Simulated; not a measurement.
# Timings for C2H3Na: HF and r²SCAN

C2H3Na (SMILES C[C][Na]) has 6 atoms, and is taken here as neutral and with spin multiplicity 1. A run at the r²SCAN-D4/def2-SVP level (58 basis functions) took 1.8 s, on 1 thread of an Arm Neoverse V1. Every run below took under ten seconds.

Neighbour distances: Na–C 2.33 Å, C–C 1.48 Å, C–H 1.10 Å. Single points, computed with an electronic-structure code. Each one ran with 1 thread of an Arm Neoverse V1.

| Method | Basis | Energy (hartree) | Wall time | Notes |
| --- | --- | --- | --- | --- |
| r²SCAN-D4 | def2-SVP (58 functions) | −239.91432 | 1.8 s | no search from other starts |
| HF | STO-3G (22 functions) | −236.15642 | 0.10 s |  |

No ratio is drawn from the two times, since the runs differ in settings.

The r²SCAN-D4/def2-SVP run was launched with `dft run input.yaml --threads 1 --pin off --max-ram 2610MiB --events-out events.jsonl --progress --plain --runs-dir runs`.

Times are wall-clock times, each measured once on a host shared with other jobs, which makes it rough. The times of the program are those of a development build of December 2026. Unless noted, its times include a search for a lower state from other starts. Results belong to these settings; their convergence is not shown here.
